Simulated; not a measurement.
# Timings for BNH4: PBE, CCSDT(Q) and more

BNH4 has 6 atoms, and is taken here as neutral and with spin multiplicity 3, which need not be its ground state. A run at the CCSDT(Q)/cc-pVDZ level (48 basis functions) needed 91 s, on 1 thread of an Arm Neoverse N1. Every run below took under five minutes.

Neighbour distances: N–H 1.04 to 1.13 Å, B–H 1.19 Å. No bond of normal length joins BH2 and NH2, which come within 1.71 Å. The geometry need not be a minimum. Single points, computed with an electronic-structure code. Settings: cc-pVDZ (48 functions). Each one ran with 1 thread of an Arm Neoverse N1.

| Method | Energy (hartree) | Correlation energy (hartree) | Dipole (D) | Wall time | Notes |
| --- | --- | --- | --- | --- | --- |
| BLYP | −81.76163 | – | – | 3.1 s | unrestricted |
| PBE | −81.67837 | – | – | 3.1 s | unrestricted |
| r²SCAN | −81.75264 | – | 1.72 | 4.2 s | unrestricted; also forces |
| HF | −81.29955 | – | – | 0.91 s | unrestricted |
| B3LYP | −81.81041 | – | – | 1.8 s | unrestricted |
| BHLYP | −81.75822 | – | – | 1.7 s | unrestricted |
| PBE0 | −81.69510 | – | 1.75 | 2.1 s | unrestricted; also forces |
| B2PLYP | −81.70589 | – | – | 2.4 s | 2 frozen orbitals; unrestricted |
| MP2 | −81.51821 | −0.21865 | – | 1.0 s | 2 frozen orbitals; unrestricted |
| RPA@PBE | −81.71078 | −0.43030 | – | 5.5 s | 2 frozen orbitals; unrestricted |
| SC-NEVPT2(4,4) | −81.51996 | – | – | 2.3 s | frozen core; restricted open-shell |
| CCSD(T) | −81.56385 | −0.26429 | – | 12 s | 2 frozen orbitals; unrestricted; also forces |
| BCCD(T) | −81.56385 | −0.26430 | – | 5.5 s | 2 frozen orbitals; unrestricted |
| CCSDT(Q) | −81.56511 | −0.26555 | – | 91 s | 2 frozen orbitals; unrestricted |

No ratio to PBE is drawn for the higher levels, because of different settings or searches for a lower state. CCSDT(Q) lies 1.26 millihartree below CCSD(T).

The CCSDT(Q) run was launched with `dft run in.yaml --threads 1 --pin off --events-out ev --progress --plain --max-ram 2393MiB`.

Times are wall-clock times, each measured once on a host shared with other jobs, which makes it rough. The times of the program are those of a development build of December 2026. Unless noted, its times include a search for a lower state from other starts. Results belong to these settings; their convergence is not shown here.
